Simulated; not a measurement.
# The cost of calculations on GaB2H6O2

GaB2H6O2 (SMILES B[OH+][GaH][BH]O) has 11 atoms, and is taken here with a charge of +1 and with spin multiplicity 1. A run at the r²SCAN-D4/def2-SVP level (118 basis functions) finished in 2.5 s, on 2 threads of an Arm Neoverse V2. Every run below took under ten seconds.

Neighbour distances include: Ga–O 2.18 Å, Ga–B 2.16 Å, B–O 1.31 to 1.37 Å, Ga–H 1.61 Å. Single points, computed with an electronic-structure code. Each one ran with 2 threads of an Arm Neoverse V2.
- r²SCAN-D4 (def2-SVP, 118 functions; no search from other starts): 2.5 s; energy −2127.89663 hartree, HOMO–LUMO gap 3.94 eV
- HF (STO-3G, 44 functions): 0.44 s; energy −2100.71375 hartree

No cost ratio is given, since the runs differ in settings.

The r²SCAN-D4/def2-SVP run was launched with `dft run input.yaml --threads 2 --pin off --max-ram 4350MiB --events-out events.jsonl --progress --plain --runs-dir runs`.

Each time is the wall time of a single run on a shared host, where other jobs can slow it. The program was a development build of December 2026, and later builds may differ in speed. Unless noted, its times include a search for a lower state from other starts. The results hold for the settings shown, and need not be converged.
